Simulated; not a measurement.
# Timings for CH6NO3V: BLYP, CCSD(T) and more

CH6NO3V (SMILES C[N]=[V]([OH])([OH])[OH]) has 12 atoms, and is taken here as neutral and with spin multiplicity 1. A run at the CCSD(T)/def2-SVP level (131 basis functions) needed 53 s, on 4 threads of an Arm Neoverse V1. Every run below took under a minute.

Neighbour distances include: V–O 1.78 to 1.79 Å, V–N 1.61 Å, C–N 1.41 Å, O–H 0.96 Å. Single points, computed with an electronic-structure code. Each run used 4 threads of an Arm Neoverse V1.

| Method | Basis | Energy (hartree) | Correlation energy (hartree) | HOMO–LUMO gap (eV) | Dipole (D) | Wall time | Notes |
| --- | --- | --- | --- | --- | --- | --- | --- |
| BLYP-D4 | def2-TZVPP (303 functions) | −1266.45736 | – | 3.86 | – | 3.7 s |  |
| revPBE-D4 | def2-TZVPP (303 functions) | −1266.29006 | – | 3.91 | – | 3.8 s |  |
| B97M-V | def2-TZVPP (303 functions) | −1266.12618 | – | 4.24 | – | 15 s |  |
| r²SCAN-D4 | def2-TZVPP (303 functions) | −1266.26754 | – | 4.18 | 2.41 | 8.5 s | also forces |
| HSE06-D4 | def2-TZVPP (303 functions) | −1265.83827 | – | 5.43 | – | 6.5 s |  |
| PBE0-D4 | def2-TZVPP (303 functions) | −1265.86144 | – | 6.21 | – | 6.0 s |  |
| r²SCANh-D4 | def2-TZVPP (303 functions) | −1266.21434 | – | 5.07 | – | 8.5 s |  |
| PBE-QIDH | def2-TZVPP (303 functions) | −1265.70902 | – | – | – | 12 s | 10 frozen orbitals |
| MP2 | def2-TZVPP (303 functions) | −1265.19836 | −1.78805 | – | – | 25 s | 10 frozen orbitals |
| RPA@PBE | def2-TZVPP (303 functions) | −1265.86991 | −2.58743 | – | – | 16 s | 10 frozen orbitals |
| CCSD(T) | def2-SVP (131 functions) | −1264.27148 | −1.40551 | – | – | 53 s | 10 frozen orbitals |

On like hardware and at like settings, PBE-QIDH/def2-TZVPP took about 3.2 times as long as BLYP-D4/def2-TZVPP, MP2/def2-TZVPP about 6.6 times and RPA@PBE/def2-TZVPP about 4.2 times. No ratio to BLYP-D4/def2-TZVPP is drawn for r²SCAN-D4/def2-TZVPP or CCSD(T)/def2-SVP, since the runs differ in settings.

The CCSD(T)/def2-SVP run was launched with `dft run in.yaml --threads 4 --pin off --events-out ev --progress --plain --max-ram 11315MiB`.

Times are wall-clock times, each measured once on a shared host, where other jobs can slow it. The times of the program are those of a development build of December 2026. Unless noted, its times include a search for a lower state from other starts. The results hold for the settings shown, and need not be converged.
